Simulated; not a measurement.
# What HF and r²SCAN cost for C2H6FGaS

C2H6FGaS has 11 atoms, and is taken here as neutral and with spin multiplicity 1. A run at the r²SCAN-D4/def2-SVP level (122 basis functions) needed 6.9 s, on 2 threads of an AMD EPYC (Zen 3). Every run below took under ten seconds.

Neighbour distances include: Ga–F 2.20 Å, Ga–C 2.02 to 2.05 Å, C–S 1.78 Å, C–F 1.52 Å. Single points, computed with an electronic-structure code. Each one ran with 2 threads of an AMD EPYC (Zen 3).

| Method | Basis | Energy (hartree) | HOMO–LUMO gap (eV) | Wall time | Notes |
| --- | --- | --- | --- | --- | --- |
| r²SCAN-D4 | def2-SVP (122 functions) | −2502.04568 | 5.25 | 6.9 s | no search from other starts |
| HF | STO-3G (48 functions) | −2470.35950 | – | 1.9 s |  |

No ratio is drawn from the two times, since the runs differ in settings.

The r²SCAN-D4/def2-SVP run was launched with `dft run input.yaml --threads 2 --pin off --max-ram 5220MiB --events-out events.jsonl --progress --plain --runs-dir runs`.

Each time is the wall time of a single run on a shared host, where other jobs can slow it. The times of the program are those of a development build of December 2026. Unless noted, its times include a search for a lower state from other starts. Results belong to these settings; their convergence is not shown here.
